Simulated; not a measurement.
# What PBE and CCSD(T) cost for CH4BrSi

CH4BrSi has 7 atoms, and is taken here with a charge of +1 and with spin multiplicity 1. A run at the CCSD(T)/def2-TZVPP level (177 basis functions) finished in 52 s, on 2 threads of an Arm Neoverse V2.

Neighbour distances: Si–Br 2.11 Å, Si–C 1.81 Å, Si–H 1.47 Å, C–H 1.09 to 1.10 Å. Single points, run with an electronic-structure code. Settings: def2-TZVPP (177 functions). Each run used 2 threads of an Arm Neoverse V2.

| Method | Energy (hartree) | Correlation energy (hartree) | HOMO–LUMO gap (eV) | Wall time | Notes |
| --- | --- | --- | --- | --- | --- |
| PBE-D4 | −2903.33796 | – | – | 2.0 s |  |
| r²SCAN-D4 | −2903.86156 | – | – | 4.3 s |  |
| B3LYP-D4 | −2903.98744 | – | – | 2.9 s |  |
| PBE0-D4 | −2903.46149 | – | 5.99 | 2.8 s |  |
| ωB97M-V | −2903.73633 | – | – | 9.5 s |  |
| CCSD(T) | −2901.93969 | −0.59968 | – | 52 s | 15 frozen orbitals |

On like hardware and at like settings, r²SCAN-D4 took about 2.1 times as long as PBE-D4, ωB97M-V about 4.6 times and CCSD(T) about 25 times.

The CCSD(T) run was launched with `dft run in.yaml --threads 2 --pin off --events-out ev --progress --plain --max-ram 4352MiB`.

Times are wall-clock times, each measured once on a host shared with other jobs, which makes it rough. The times of the program are those of a development build of December 2026. Unless noted, its times include a search for a lower state from other starts. Results belong to these settings; their convergence is not shown here.
